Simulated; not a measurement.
# What r²SCAN and CCSD(T) cost for C5H5FOSi

C5H5FOSi (SMILES O=CC1=C[SiH](F)C=C1) has 13 atoms, and is taken here as neutral and with spin multiplicity 1. A run at the CCSD(T)/def2-SVP level (141 basis functions) needed 42 s, on 2 threads of an Intel Xeon Platinum 8259CL (Cascade Lake).

Neighbour distances include: Si–F 1.63 Å, Si–C 1.87 to 1.88 Å, C–O 1.21 Å, C–C 1.35 to 1.50 Å. Single points, run with an electronic-structure code. Hardware for each run: 2 threads of an Intel Xeon Platinum 8259CL (Cascade Lake).

| Method | Basis | Energy (hartree) | Correlation energy (hartree) | Wall time | Notes |
| --- | --- | --- | --- | --- | --- |
| MP2 | def2-TZVPP (329 functions) | −657.03755 | −1.36399 | 22 s | 12 frozen orbitals |
| CCSD(T) | def2-SVP (141 functions) | −656.31619 | −1.18267 | 42 s | 12 frozen orbitals |

No ratio is drawn from the two times, since the runs differ in settings.

Another geometry was used too. Neighbour distances include: Si–F 1.61 Å, Si–C 1.89 Å, C–O 1.20 Å, C–C 1.34 to 1.47 Å. Single point, computed with an electronic-structure code. Settings: def2-SVP (141 functions); no search from other starts. r²SCAN-D4 took 3.6 s on 2 threads of an Intel Xeon Platinum 8259CL (Cascade Lake). Result: energy −657.52469 hartree, HOMO–LUMO gap 2.73 eV.

The CCSD(T)/def2-SVP run was launched with `dft run input.yaml --threads 2 --pin off --max-ram 5220MiB --events-out events.jsonl --progress --plain --runs-dir runs`.

Each time is the wall time of a single run on a host shared with other jobs, which makes it rough. The times of the program are those of a development build of December 2026. Unless noted, its times include a search for a lower state from other starts. The results hold for the settings shown, and need not be converged.
